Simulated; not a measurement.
# How long does CCSD(T) take for BSiH3F?

BSiH3F has 6 atoms, and is taken here as neutral and with spin multiplicity 2. A run at the CCSD(T)/def2-TZVPP level (146 basis functions) needed 48 s, on 2 threads of an Arm Neoverse V2. Every run below took under a minute.

Neighbour distances: B–Si 1.94 Å, Si–H 1.49 to 1.50 Å, F–H 0.94 Å. No bond of normal length joins BSiH2 and HF, which come within 2.45 Å. Single points, computed with an electronic-structure code. Settings: def2-TZVPP (146 functions); unrestricted. Each one ran with 2 threads of an Arm Neoverse V2.

| Method | Energy (hartree) | Correlation energy (hartree) | Wall time | Notes |
| --- | --- | --- | --- | --- |
| PBE-D4 | −415.57861 | – | 3.2 s |  |
| r²SCAN-D4 | −415.77548 | – | 9.5 s |  |
| B3LYP-D4 | −415.89766 | – | 3.6 s |  |
| PBE0-D4 | −415.60656 | – | 5.5 s |  |
| ωB97M-V | −415.78751 | – | 20 s |  |
| CCSD(T) | −415.19415 | −0.50246 | 48 s | 7 frozen orbitals |

No ratio to PBE-D4 is drawn for the higher levels, because of different settings or searches for a lower state. ⟨S²⟩ of the unrestricted determinant reaches 1.39, against 0.75 for a pure spin state. The T1 diagnostic reaches 0.073, so coupled cluster is less dependable here than usual.

The CCSD(T) run was launched with `dft run in.yaml --threads 2 --pin off --events-out ev --progress --plain --max-ram 4352MiB`.

Each time is the wall time of a single run on a host shared with other jobs, which makes it rough. The program was a development build of December 2026, and later builds may differ in speed. Unless noted, its times include a search for a lower state from other starts. Results belong to these settings; their convergence is not shown here.
